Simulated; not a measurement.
# What r²SCAN and CCSD(T) cost for C4H4ClN3

C4H4ClN3 (SMILES ClC=Cc1nc[nH]n1) has 12 atoms, and is taken here as neutral and with spin multiplicity 1. A run at the CCSD(T)/def2-SVP level (136 basis functions) took 25 s, on 4 threads of an Arm Neoverse V1. Every run below took under a minute.

Neighbour distances include: C–Cl 1.73 Å, N–N 1.35 Å, C–N 1.31 to 1.37 Å, C–C 1.34 to 1.46 Å. Single points, computed with an electronic-structure code. Each one ran with 4 threads of an Arm Neoverse V1.

| Method | Basis | Energy (hartree) | Correlation energy (hartree) | Wall time | Notes |
| --- | --- | --- | --- | --- | --- |
| MP2 | def2-TZVPP (315 functions) | −778.15398 | −1.41337 | 8.4 s | 12 frozen orbitals |
| CCSD(T) | def2-SVP (136 functions) | −777.44466 | −1.22464 | 25 s | 12 frozen orbitals |

No cost ratio is given, since the runs differ in settings.

Another geometry was used too. Neighbour distances include: C–Cl 1.71 Å, N–N 1.34 Å, C–N 1.30 to 1.36 Å, C–C 1.33 to 1.44 Å. Single point, computed with an electronic-structure code. Settings: def2-SVP (136 functions); no search from other starts. r²SCAN-D4 took 1.8 s on 4 threads of an Arm Neoverse V1. Result: energy −778.67327 hartree.

The CCSD(T)/def2-SVP run was launched with `dft run input.yaml --threads 4 --pin off --max-ram 7830MiB --events-out events.jsonl --progress --plain --runs-dir runs`.

Times are wall-clock times, each measured once on a shared host, where other jobs can slow it. The program was a development build of December 2026, and later builds may differ in speed. Unless noted, its times include a search for a lower state from other starts. Results belong to these settings; their convergence is not shown here.
